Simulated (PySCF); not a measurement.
# What KT3 and PBE0 cost for C7H5Cl3O2

C7H5Cl3O2 (SMILES C=C(C#CC(=O)O)C(Cl)(Cl)CCl) has 17 atoms, and is taken here as neutral and with spin multiplicity 1. An NMR calculation at the PBE0/pcSseg-1 level (250 basis functions) needed 35 s in PySCF, on 2 threads of an AMD EPYC 7R13 (Zen 3). Every run below took under five minutes.

Neighbour distances include: C–Cl 1.77 to 1.80 Å, C–O 1.20 to 1.33 Å, C–C 1.22 to 1.52 Å, O–H 0.97 Å. NMR calculations, computed with PySCF 2.14.0 (with in-house routines). Settings: density fitting. Each run used 2 threads of an AMD EPYC 7R13 (Zen 3).

| Method | Basis | Mean C shielding (ppm) | Mean H shielding (ppm) | HOMO–LUMO gap (eV) | Wall time | Notes |
| --- | --- | --- | --- | --- | --- | --- |
| KT3 | pcSseg-2 (523 functions) | 74.5 | 25.82 | 3.70 | 2.1 min |  |
| PBE0 | pcSseg-1 (250 functions) | 73.2 | 25.70 | 5.65 | 35 s | also field gradients and fields on a grid |

No ratio is drawn from the two times, since the runs differ in settings.

Each time is the wall time of a single run on a host shared with other jobs, which makes it rough. The results hold for the settings shown, and need not be converged.
